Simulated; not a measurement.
# The cost of calculations on C5H7PS

C5H7PS (SMILES Cc1cpc(C)s1) has 14 atoms, and is taken here as neutral and with spin multiplicity 1. A run at the CCSD(T)/def2-SVP level (141 basis functions) took 23 s, on 4 threads of an Arm Neoverse V1.

Neighbour distances: C–S 1.73 to 1.74 Å, C–P 1.72 to 1.78 Å, C–C 1.37 to 1.50 Å, C–H 1.09 to 1.10 Å. Single points, computed with an electronic-structure code. Hardware for each run: 4 threads of an Arm Neoverse V1.

| Method | Basis | Energy (hartree) | Correlation energy (hartree) | HOMO–LUMO gap (eV) | Dipole (D) | Wall time | Notes |
| --- | --- | --- | --- | --- | --- | --- | --- |
| PBE0 | def2-SVPD (207 functions) | −933.42802 | – | 5.22 | 1.51 | 6.3 s | also forces |
| MP2 | def2-TZVPP (337 functions) | −932.91012 | −1.15287 | – | – | 11 s | 15 frozen orbitals |
| CCSD(T) | def2-SVP (141 functions) | −932.31961 | −1.03279 | – | – | 23 s | 15 frozen orbitals |

No ratio to PBE0/def2-SVPD is drawn for MP2/def2-TZVPP or CCSD(T)/def2-SVP, since the runs differ in settings.

Another geometry was used too. Neighbour distances: C–S 1.73 Å, C–P 1.71 to 1.77 Å, C–C 1.35 to 1.49 Å, C–H 1.08 to 1.09 Å. Single point, computed with an electronic-structure code. Settings: def2-SVP (141 functions); no search from other starts. r²SCAN-D4 took 2.0 s on 4 threads of an Arm Neoverse V1. Result: energy −933.74717 hartree.

The CCSD(T)/def2-SVP run was launched with `dft run input.yaml --threads 4 --pin off --max-ram 7830MiB --events-out events.jsonl --progress --plain --runs-dir runs`.

Times are wall-clock times, each measured once on a shared host, where other jobs can slow it. The program was a development build of December 2026, and later builds may differ in speed. Unless noted, its times include a search for a lower state from other starts. Results belong to these settings; their convergence is not shown here.
